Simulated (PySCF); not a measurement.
# C6H5FO2: results and run times by method

C6H5FO2 (SMILES C=CC1C=C(F)OC1=O) has 14 atoms, and is taken here as neutral and with spin multiplicity 1. An NMR calculation at the PBE0/pcSseg-1 level (178 basis functions) finished in 24 s in PySCF, on 1 thread of an Arm Neoverse V2. Every run below took under a minute.

Neighbour distances: C–F 1.32 Å, C–O 1.19 to 1.37 Å, C–C 1.32 to 1.53 Å, C–H 1.07 to 1.10 Å. NMR calculations with field gradients, computed with PySCF 2.14.0 (with in-house routines). Settings: density fitting. Each one ran with 1 thread of an Arm Neoverse V2.
- BP86 (pcSseg-0, 91 functions; also a triplet excitation): 15 s; mean C shielding 62.5 ppm, mean H shielding 27.72 ppm, HOMO–LUMO gap 4.51 eV
- PBE0 (pcSseg-1, 178 functions; also fields on a grid): 24 s; mean C shielding 62.5 ppm, mean H shielding 26.39 ppm, HOMO–LUMO gap 6.75 eV

No ratio is drawn from the two times, since the runs differ in settings.

Times are wall-clock times, each measured once on a host shared with other jobs, which makes it rough. Results belong to these settings; their convergence is not shown here.
